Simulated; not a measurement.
# Timings for C3H6FLi: HF and r²SCAN

C3H6FLi has 11 atoms, and is taken here as neutral and with spin multiplicity 1. A run at the r²SCAN-D4/def2-SVP level (95 basis functions) needed 1.6 s, on 2 threads of an Arm Neoverse V1.

Neighbour distances include: C–C 1.30 to 1.50 Å, Li–C 2.25 to 2.31 Å, F–H 0.95 Å, C–H 1.06 to 1.09 Å. No bond of normal length joins C3H5Li and HF, which come within 1.95 Å. Single points, computed with an electronic-structure code. Each one ran with 2 threads of an Arm Neoverse V1.
- r²SCAN-D4 (def2-SVP, 95 functions; no search from other starts): 1.6 s; energy −224.85837 hartree
- HF (STO-3G, 31 functions): 0.12 s; energy −220.88283 hartree

No cost ratio is given, since the runs differ in settings.

The r²SCAN-D4/def2-SVP run was launched with `dft run input.yaml --threads 2 --pin off --max-ram 4350MiB --events-out events.jsonl --progress --plain --runs-dir runs`.

Times are wall-clock times, each measured once on a shared host, where other jobs can slow it. The times of the program are those of a development build of December 2026. Unless noted, its times include a search for a lower state from other starts. The results hold for the settings shown, and need not be converged.
